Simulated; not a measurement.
# What PBE and HSE06 cost for PbCN2

The system is a crystal of composition PbCN2. A run at the HSE06 level (16 atoms, 4×4×2 k mesh) needed 5.2 min, on one NVIDIA H100 GPU and 1 thread of an AMD EPYC 7R13 (Zen 3). Every run below took under ten minutes.

Cell: 16 atoms, space group Pnma, edges of 5.534, 3.830 and 11.722 Å, angles of 90°, 15.53 Å³ per atom. Single points with forces, stress and bands on a path, computed with an electronic-structure code. Settings: no spin polarisation. Hardware for each run: one NVIDIA H100 GPU and 1 thread of an AMD EPYC 7R13 (Zen 3).

| Method | Basis | k mesh | Gap (eV) | Pressure (GPa) | Largest force (eV/Å) | Wall time |
| --- | --- | --- | --- | --- | --- | --- |
| PBE | PAW, 420 eV | 6×6×2 | 1.75 | 4.2 | 0.511 | 41 s |
| r²SCAN | PAW, 500 eV | 6×6×2 | 2.04 | 1.0 | 0.099 | 33 s |
| HSE06 | PAW, 420 eV | 4×4×2 | 2.52 | 0.6 | 0.577 | 5.2 min |
| PBE0 | PAW, 420 eV | 4×4×2 | 3.20 | 0.5 | 0.607 | 3.1 min |

No ratio to PBE is drawn for r²SCAN, HSE06 or PBE0, since the runs differ in settings.

Starting cell: 16 atoms, space group Pnma, edges of 5.573, 3.852 and 11.930 Å, angles of 90°, 16.00 Å³ per atom. Relaxation of cell and atoms, run with an electronic-structure code. Settings: plane waves to 500 eV with PAW; a 4×6×2 k mesh; no spin polarisation. r²SCAN+rVV10 took 52 s on one NVIDIA H100 GPU and 1 thread of an AMD EPYC 7R13 (Zen 3). Result: relaxed volume 15.53 Å³/atom, gap 1.97 eV.

Times are wall-clock times, each measured once on a host shared with other jobs, which makes it rough. Other jobs may have used the GPU too. The times of the program are those of a development build of December 2026. Gaps are read on the k mesh, which can miss the band edges. The results hold for the settings shown, and need not be converged.
